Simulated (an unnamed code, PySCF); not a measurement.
# How long does MP2 take for C2H6O2Si?

C2H6O2Si (SMILES C[SiH2]OC=O) has 11 atoms, and is taken here as neutral and with spin multiplicity 1. A run at the MP2/def2-TZVPP level (250 basis functions) took 5.7 s in the unnamed code, on 2 threads of an Arm Neoverse V1.

Neighbour distances include: Si–O 1.73 Å, Si–C 1.86 Å, C–O 1.20 to 1.33 Å, Si–H 1.49 Å. Single points, run with the unnamed code. Hardware for each run: 2 threads of an Arm Neoverse V1.
- MP2 (def2-TZVPP, 250 functions; 9 frozen orbitals): 5.7 s; energy −518.97933 hartree, correlation energy −0.91989 hartree
- CCSD(T) (def2-SVP, 104 functions; 9 frozen orbitals): 9.0 s; energy −518.47908 hartree, correlation energy −0.79943 hartree

No cost ratio is given, since the runs differ in settings.

Neighbour distances include: Si–O 1.73 Å, Si–C 1.86 Å, C–O 1.20 to 1.33 Å, Si–H 1.49 Å. NMR calculation, computed with PySCF 2.14.0 (with in-house routines). Settings: pcSseg-2 (271 functions); density fitting; PBE0. Result: mean C shielding 102.0 ppm, mean H shielding 28.00 ppm, HOMO–LUMO gap 8.23 eV.

Another geometry was used too. Neighbour distances include: Si–O 1.68 Å, Si–C 1.89 Å, C–O 1.19 to 1.31 Å, Si–H 1.46 Å. Single point, run with the unnamed code. Settings: def2-SVP (104 functions); no search from other starts. r²SCAN-D4 took 1.8 s on 2 threads of an Arm Neoverse V1. Result: energy −519.39777 hartree.

The MP2/def2-TZVPP run was launched with `dft run input.yaml --threads 2 --pin off --max-ram 4350MiB --events-out events.jsonl --progress --plain --runs-dir runs`.

Times are wall-clock times, each measured once on a shared host, where other jobs can slow it. The unnamed code was a development build of December 2026, and later builds may differ in speed. Unless noted, its times include a search for a lower state from other starts. Results belong to these settings; their convergence is not shown here.
